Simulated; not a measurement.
# Se2 at 11 levels of theory: results, times and hardware

Se2 has 2 atoms, and is taken here with a charge of −1 and with spin multiplicity 4, which need not be its ground state. A run at the CCSDT/6-31G level (58 basis functions) took 36 s, on 1 thread of an Intel Xeon Platinum 8581C (Emerald Rapids). Every run below took under a minute.

Neighbour distances: Se–Se 2.27 Å. Single points, run with an electronic-structure code. Hardware for each run: 1 thread of an Intel Xeon Platinum 8581C (Emerald Rapids).

| Method | Basis | Energy (hartree) | Correlation energy (hartree) | Wall time | Notes |
| --- | --- | --- | --- | --- | --- |
| BLYP | aug-cc-pVDZ (72 functions) | −4803.14628 | – | 1.2 s | unrestricted |
| PBE | aug-cc-pVDZ (72 functions) | −4802.35118 | – | 1.2 s | unrestricted |
| r²SCAN | aug-cc-pVDZ (72 functions) | −4803.04097 | – | 2.4 s | unrestricted |
| HF | aug-cc-pVDZ (72 functions) | −4799.62035 | – | 8.5 s | unrestricted |
| B3LYP | aug-cc-pVDZ (72 functions) | −4803.13376 | – | 2.2 s | unrestricted |
| PBE0 | aug-cc-pVDZ (72 functions) | −4802.49281 | – | 2.4 s | unrestricted |
| ωB97M-V | aug-cc-pVDZ (72 functions) | −4802.78105 | – | 7.5 s | unrestricted |
| B2PLYP | aug-cc-pVDZ (72 functions) | −4802.21114 | – | 3.5 s | 28 frozen orbitals; unrestricted |
| RPA@PBE | aug-cc-pVDZ (72 functions) | −4799.98861 | −0.39819 | 2.4 s | 28 frozen orbitals; unrestricted |
| CCSD(T) | aug-cc-pVDZ (72 functions) | −4799.88899 | −0.28235 | 2.0 s | 28 frozen orbitals; restricted open-shell; no search from other starts |
| CCSDT | 6-31G (58 functions) | −4799.04588 | −0.10855 | 36 s | 28 frozen orbitals; restricted open-shell; no search from other starts; also forces |

No ratio to PBE/aug-cc-pVDZ is drawn for the higher levels, because of different settings or searches for a lower state. The highest filled level lies above zero in at least one run, where the extra charge is then held only by the finite basis. The T1 diagnostic reaches 0.081, so coupled cluster is less dependable here than usual.

The CCSDT/6-31G run was launched with `dft run in.yaml --threads 1 --pin off --events-out ev --progress --plain --max-ram 2393MiB`.

Times are wall-clock times, each measured once on a host shared with other jobs, which makes it rough. The program was a development build of December 2026, and later builds may differ in speed. Unless noted, its times include a search for a lower state from other starts. Results belong to these settings; their convergence is not shown here.
